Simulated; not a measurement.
# The cost of calculations on PtS2

PtS2 has 3 atoms, and is taken here as neutral and with spin multiplicity 5, which need not be its ground state. A run at the CCSD(T)/def2-TZVPP level (140 basis functions) finished in 16 s, on 4 threads of an Arm Neoverse V2, building on an earlier run. Every run below took under a minute.

Neighbour distances: Pt–S 2.16 Å. Single points, run with an electronic-structure code. Settings: unrestricted; no search from other starts; core potential; started from an earlier run. Hardware for each run: 4 threads of an Arm Neoverse V2.

| Method | Basis | Energy (hartree) | Correlation energy (hartree) | Wall time | Notes |
| --- | --- | --- | --- | --- | --- |
| PBE-D4 | def2-TZVP (114 functions) | −915.45675 | – | 1.2 s |  |
| revPBE-D4 | def2-TZVP (114 functions) | −915.69716 | – | 1.2 s |  |
| B97M-V | def2-TZVP (114 functions) | −915.50301 | – | 4.9 s |  |
| r²SCAN-D4 | def2-TZVP (114 functions) | −915.74261 | – | 3.5 s |  |
| HSE06-D4 | def2-TZVP (114 functions) | −915.43140 | – | 1.8 s |  |
| LC-ωPBE | def2-TZVP (114 functions) | −915.48769 | – | 4.1 s |  |
| ωB97X-V | def2-TZVP (114 functions) | −915.54302 | – | 15 s |  |
| MP2 | def2-TZVP (114 functions) | −914.23036 | −0.74467 | 1.9 s | 10 frozen orbitals |
| RPA@PBE | def2-TZVP (114 functions) | −914.53879 | −1.12713 | 1.9 s | 10 frozen orbitals |
| CCSD(T) | def2-TZVPP (140 functions) | −914.43880 | −0.94992 | 16 s | 10 frozen orbitals |

No ratio to PBE-D4/def2-TZVP is drawn for the higher levels, because of different settings or a start from an earlier run. The T1 diagnostic reaches 0.050, so coupled cluster is less dependable here than usual.

The CCSD(T)/def2-TZVPP run was launched with `dft run in.yaml --threads 4 --pin off --events-out ev --progress --plain --max-ram 3916MiB`.

Each time is the wall time of a single run on a shared host, where other jobs can slow it. The program was a development build of December 2026, and later builds may differ in speed. The results hold for the settings shown, and need not be converged.
